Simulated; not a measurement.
The cost of calculations on CHAlBP

CHAlBP (SMILES B#[C][Al+][PH]) has 5 atoms, and is taken here with a charge of +1 and with spin multiplicity 2. A run at the r²SCAN-D4/def2-SVP level (69 basis functions) needed 2.3 s, on 1 thread of an Intel Xeon 6975P-C (Granite Rapids).

Neighbour distances: Al–P 2.26 Å, Al–C 1.91 Å, B–C 1.33 Å, P–H 1.43 Å. Single points, run with an electronic-structure code. Settings: unrestricted. Hardware for each run: 1 thread of an Intel Xeon 6975P-C (Granite Rapids).

Method     Basis                    Energy (hartree)  Wall time  Notes
r²SCAN-D4  def2-SVP (69 functions)  −646.51831        2.3 s      no search from other starts
HF         STO-3G (29 functions)    −637.94428        1.2 s

No ratio is drawn from the two times, since the runs differ in settings. ⟨S²⟩ of the unrestricted determinant reaches 1.81, against 0.75 for a pure spin state.

The r²SCAN-D4/def2-SVP run was launched with:
    dft run input.yaml --threads 1 --pin off --max-ram 2610MiB --events-out events.jsonl --progress --plain --runs-dir runs

Times are wall-clock times, each measured once on a host shared with other jobs, which makes it rough. The program was a development build of December 2026, and later builds may differ in speed. Unless noted, its times include a search for a lower state from other starts. Results belong to these settings; their convergence is not shown here.
